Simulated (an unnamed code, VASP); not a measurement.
Zn10Se10 at 2 levels of theory: results, times and hardware

The system is a slab of composition Zn10Se10. A run at the HSE06 level (20 atoms, 4×3×1 k mesh) finished in 36 s in the unnamed code, on one NVIDIA GB300 GPU and 8 threads of an Arm Neoverse V2.

Cell: 20 atoms, edges of 3.983, 5.633 and 30.925 Å, angles of 90°. Single point with forces, populations and analysis of states, run with the unnamed code. Settings: plane waves to 420 eV with PAW; a 4×3×1 k mesh; no spin polarisation. HSE06 took 36 s on one NVIDIA GB300 GPU and 8 threads of an Arm Neoverse V2. Result: gap 2.71 eV, largest force 0.157 eV/Å.

The cell is the same as above. Single point with forces, stress and fields on a grid, run with VASP 6.6.1. Settings: plane waves to 400 eV with PAW (Se, Zn); a 6×4×1 k mesh; no spin polarisation. PBEsol result: gap 1.53 eV, largest force 0.036 eV/Å.

The HSE06 run was launched with:
    dft run in.yaml --threads 8 --pin off --max-ram 118750MiB --runs-dir r --events-out ev --progress --plain --backend cuda --devices 0,

Each time is the wall time of a single run on a host shared with other jobs, which makes it rough. Other jobs may have used the GPU too. The unnamed code was a development build of December 2026, and later builds may differ in speed. Gaps lie between the cell's highest filled and lowest empty level on the k mesh. Results belong to these settings; their convergence is not shown here.
